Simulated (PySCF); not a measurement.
# CH7NOSi2 at 2 levels of theory: results, times and hardware

CH7NOSi2 (SMILES O=CN[SiH2][SiH3]) has 12 atoms, and is taken here as neutral and with spin multiplicity 1. An NMR calculation at the PBE0/pcSseg-1 level (134 basis functions) finished in 11 s in PySCF, on 1 thread of an Arm Neoverse V1.

Neighbour distances include: Si–Si 2.34 Å, Si–N 1.79 Å, C–O 1.21 Å, C–N 1.36 Å. NMR calculations, run with PySCF 2.14.0 (with in-house routines). Settings: density fitting. Each run used 1 thread of an Arm Neoverse V1.
- B97-2 (pcSseg-2, 292 functions): 32 s; mean C shielding 15.1 ppm, mean H shielding 26.57 ppm, HOMO–LUMO gap 7.35 eV
- PBE0 (pcSseg-1, 134 functions; also field gradients): 11 s; mean C shielding 17.3 ppm, mean H shielding 26.59 ppm, HOMO–LUMO gap 7.85 eV

No cost ratio is given, since the runs differ in settings.

Times are wall-clock times, each measured once on a shared host, where other jobs can slow it. Results belong to these settings; their convergence is not shown here.
